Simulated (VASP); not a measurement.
# Timings for ZrB3: PBE and r²SCAN

The system is a crystal of composition ZrB3. A relaxation of cell and atoms at the r²SCAN level (8 atoms, 6×6×4 k mesh) took 65 min in VASP, with 1 MPI rank on an Intel Xeon.

Starting cell: 8 atoms, space group P6_3/mmc, edges of 4.789, 4.789 and 4.761 Å, angles of 90°, 90° and 120°, 11.82 Å³ per atom. Relaxation of cell and atoms, computed with VASP 6.6.1. Settings: plane waves to 500 eV with PAW (B, Zr_sv); a 9×9×8 k mesh; no spin polarisation. PBE took 4.8 min with 1 MPI rank on an AMD EPYC (Zen 5). Result: relaxed volume 11.83 Å³/atom, no gap.

Starting cell: 8 atoms, space group P6_3/mmc, edges of 3.793, 3.793 and 6.626 Å, angles of 90°, 90° and 120°, 10.32 Å³ per atom. Relaxation of cell and atoms, run with VASP 6.6.1. Settings: plane waves to 550 eV with PAW (B, Zr_sv); a 6×6×4 k mesh; no spin polarisation. r²SCAN took 65 min with 1 MPI rank on an Intel Xeon. Result: relaxed volume 12.37 Å³/atom, no gap.

The time of r²SCAN includes a first relaxation with PBE, which took 15 min.

Each step of the r²SCAN run was launched with `mpirun -np 1 vasp_std > vasp.out`.

Times are wall-clock times, each measured once on a host shared with other jobs, which makes it rough. The results hold for the settings shown, and need not be converged.
